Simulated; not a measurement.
# Timings for C4H4BN3: r²SCAN, CCSD(T) and more

C4H4BN3 (SMILES Bc1[nH]cnc1C#N) has 12 atoms, and is taken here as neutral and with spin multiplicity 1. A run at the CCSD(T)/def2-SVP level (132 basis functions) took 28 s, on 2 threads of an Intel Xeon at 2.7 GHz. Every run below took under a minute.

Neighbour distances include: C–N 1.17 to 1.39 Å, C–C 1.42 to 1.43 Å, B–C 1.52 Å, N–H 1.02 Å. Single points, run with an electronic-structure code. Each run used 2 threads of an Intel Xeon at 2.7 GHz.
- MP2 (def2-TZVPP, 304 functions; 8 frozen orbitals): 14 s; energy −343.23380 hartree, correlation energy −1.30302 hartree
- CCSD(T) (def2-SVP, 132 functions; 8 frozen orbitals): 28 s; energy −342.69720 hartree, correlation energy −1.15125 hartree

No cost ratio is given, since the runs differ in settings.

Another geometry was used too. Neighbour distances include: C–N 1.15 to 1.38 Å, C–C 1.40 to 1.41 Å, B–C 1.52 Å, N–H 1.01 Å. Single point, run with an electronic-structure code. Settings: def2-SVP (132 functions); no search from other starts. r²SCAN-D4 took 2.8 s on 2 threads of an Intel Xeon at 2.7 GHz. Result: energy −343.45604 hartree, HOMO–LUMO gap 3.72 eV.

The CCSD(T)/def2-SVP run was launched with `dft run input.yaml --threads 2 --pin off --max-ram 5220MiB --events-out events.jsonl --progress --plain --runs-dir runs`.

Times are wall-clock times, each measured once on a shared host, where other jobs can slow it. The program was a development build of December 2026, and later builds may differ in speed. Unless noted, its times include a search for a lower state from other starts. The results hold for the settings shown, and need not be converged.
